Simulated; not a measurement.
# How long does CCSD(T) take for MgAlH3Se?

MgAlH3Se has 6 atoms, and is taken here as neutral and with spin multiplicity 1. A run at the CCSD(T)/def2-TZVPP level (164 basis functions) took 54 s, on 2 threads of an Arm Neoverse V2. Every run below took under a minute.

Neighbour distances include: Mg–Se 2.42 Å, Mg–Al 2.55 Å, Se–H 1.47 Å, Al–H 1.60 to 1.81 Å. Single points, computed with an electronic-structure code. Settings: def2-TZVPP (164 functions). Each run used 2 threads of an Arm Neoverse V2.
- PBE-D4: 1.8 s; energy −2845.24428 hartree
- r²SCAN-D4: 5.0 s; energy −2845.80195 hartree
- B3LYP-D4: 3.1 s; energy −2845.95939 hartree
- PBE0-D4: 3.0 s; energy −2845.36517 hartree, HOMO–LUMO gap 3.43 eV
- ωB97M-V: 11 s; energy −2845.69350 hartree
- CCSD(T) (15 frozen orbitals): 54 s; energy −2843.73465 hartree, correlation energy −0.60720 hartree

On like hardware and at like settings, r²SCAN-D4 took about 2.8 times as long as PBE-D4, ωB97M-V about 6.1 times and CCSD(T) about 30 times.

The CCSD(T) run was launched with `dft run in.yaml --threads 2 --pin off --events-out ev --progress --plain --max-ram 4352MiB`.

Times are wall-clock times, each measured once on a host shared with other jobs, which makes it rough. The program was a development build of December 2026, and later builds may differ in speed. Unless noted, its times include a search for a lower state from other starts. The results hold for the settings shown, and need not be converged.
